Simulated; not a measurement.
What PBE and CCSD(T) cost for C3H5FSn

C3H5FSn (SMILES C#C[CH](F)[SnH3]) has 10 atoms, and is taken here as neutral and with spin multiplicity 1. A run at the CCSD(T)/def2-TZVPP level (244 basis functions) took 64 s, on 4 threads of an AMD EPYC 9R45 (Zen 5). Every run below took under five minutes.

Neighbour distances include: Sn–C 2.19 Å, C–F 1.39 Å, C–C 1.20 to 1.44 Å, Sn–H 1.70 to 1.71 Å. Single points, computed with an electronic-structure code. Settings: core potential. Each run used 4 threads of an AMD EPYC 9R45 (Zen 5).

Method     Basis                       Energy (hartree)  Correlation energy (hartree)  HOMO–LUMO gap (eV)  Dipole (D)  Wall time  Notes
PBE-D4     def2-TZVPP (244 functions)  −431.19133        –                             4.91                1.49        1.0 s      also forces
r²SCAN-D4  def2-TZVPP (244 functions)  −431.40857        –                             5.42                1.58        1.6 s      also forces
PBE0-D4    def2-TZVPP (244 functions)  −431.20945        –                             6.98                –           1.2 s
ωB97M-V    def2-TZVPP (244 functions)  −431.31264        –                             10.68               1.68        4.1 s      also forces
ωB97X-V    def2-TZVPP (244 functions)  −431.35425        –                             11.13               –           3.0 s
B2PLYP     def2-TZVPP (244 functions)  −431.07273        –                             –                   –           2.4 s      8 frozen orbitals
MP2        def2-QZVPP (460 functions)  −430.60566        −1.31741                      –                   –           7.5 s      8 frozen orbitals
CCSD(T)    def2-TZVPP (244 functions)  −430.39246        −1.11506                      –                   –           64 s       8 frozen orbitals

At the same numerical settings on the same kind of machine, r²SCAN-D4/def2-TZVPP took about 1.6 times as long as PBE-D4/def2-TZVPP, and ωB97M-V/def2-TZVPP about 4.1 times. No ratio to PBE-D4/def2-TZVPP is drawn for the other higher levels, since the runs differ in settings.

The CCSD(T)/def2-TZVPP run was launched with:
    dft run in.yaml --threads 4 --pin off --events-out ev --progress --plain --max-ram 10444MiB

Times are wall-clock times, each measured once on a shared host, where other jobs can slow it. The program was a development build of December 2026, and later builds may differ in speed. Unless noted, its times include a search for a lower state from other starts. Results belong to these settings; their convergence is not shown here.
